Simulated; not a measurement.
The cost of calculations on ReP2H13

ReP2H13 has 16 atoms, and is taken here as neutral and with spin multiplicity 1. A run at the CCSD(T)/def2-TZVP level (192 basis functions) took 78 s, on 4 threads of an Arm Neoverse V1, building on an earlier run.

Neighbour distances: Re–P 2.44 Å, Re–H 1.64 to 1.70 Å, P–H 1.42 Å. Single points, run with an electronic-structure code. Settings: def2-TZVP (192 functions); no search from other starts; core potential; started from an earlier run. Each one ran with 4 threads of an Arm Neoverse V1.

Method     Energy (hartree)  Correlation energy (hartree)  HOMO–LUMO gap (eV)  Dipole (D)  Wall time  Notes
BLYP-D4    −768.78274        –                             5.55                –           2.4 s
PBE-D4     −768.54399        –                             5.63                4.46        2.7 s      also forces
r²SCAN-D4  −768.81446        –                             6.26                –           4.2 s
HF         −766.47321        –                             13.01               –           1.4 s
B3LYP-D4   −768.91984        –                             7.10                –           2.7 s
HSE06-D4   −768.53720        –                             6.81                –           3.0 s
PBE0-D4    −768.55487        –                             7.58                –           2.8 s
PBE-QIDH   −768.22586        –                             –                   –           5.0 s      10 frozen orbitals
RPA@PBE    −767.88062        −1.46738                      –                   –           5.5 s      10 frozen orbitals
CCSD(T)    −767.47141        −0.99820                      –                   –           78 s       10 frozen orbitals

No ratio to PBE-D4 is drawn for the higher levels, since the runs differ in settings.

The CCSD(T) run was launched with:
    dft run in.yaml --threads 4 --pin off --events-out ev --progress --plain --max-ram 3916MiB

Each time is the wall time of a single run on a host shared with other jobs, which makes it rough. The times of the program are those of a development build of December 2026. Results belong to these settings; their convergence is not shown here.
